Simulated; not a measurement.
# How long does r²SCAN take for C2H6CaSn?

C2H6CaSn has 10 atoms, and is taken here as neutral and with spin multiplicity 1. A run at the r²SCAN-D4/def2-SVP level (108 basis functions) finished in 3.3 s, on 2 threads of an Arm Neoverse V1. Every run below took under ten seconds.

Neighbour distances: Ca–Sn 2.72 Å, C–C 1.32 Å, Sn–H 1.85 to 1.88 Å, C–H 1.08 to 1.09 Å. No bond of normal length joins C2H4 and CaSnH2, which come within 3.25 Å. Single points, computed with an electronic-structure code. Each run used 2 threads of an Arm Neoverse V1.

| Method | Basis | Energy (hartree) | Wall time | Notes |
| --- | --- | --- | --- | --- |
| r²SCAN-D4 | def2-SVP (108 functions) | −971.46473 | 3.3 s | no search from other starts; core potential |
| HF | STO-3G (56 functions) | −6711.40157 | 0.60 s |  |

No cost ratio is given, since the runs differ in settings.

The r²SCAN-D4/def2-SVP run was launched with `dft run input.yaml --threads 2 --pin off --max-ram 4350MiB --events-out events.jsonl --progress --plain --runs-dir runs`.

Times are wall-clock times, each measured once on a shared host, where other jobs can slow it. The times of the program are those of a development build of December 2026. Unless noted, its times include a search for a lower state from other starts. Results belong to these settings; their convergence is not shown here.
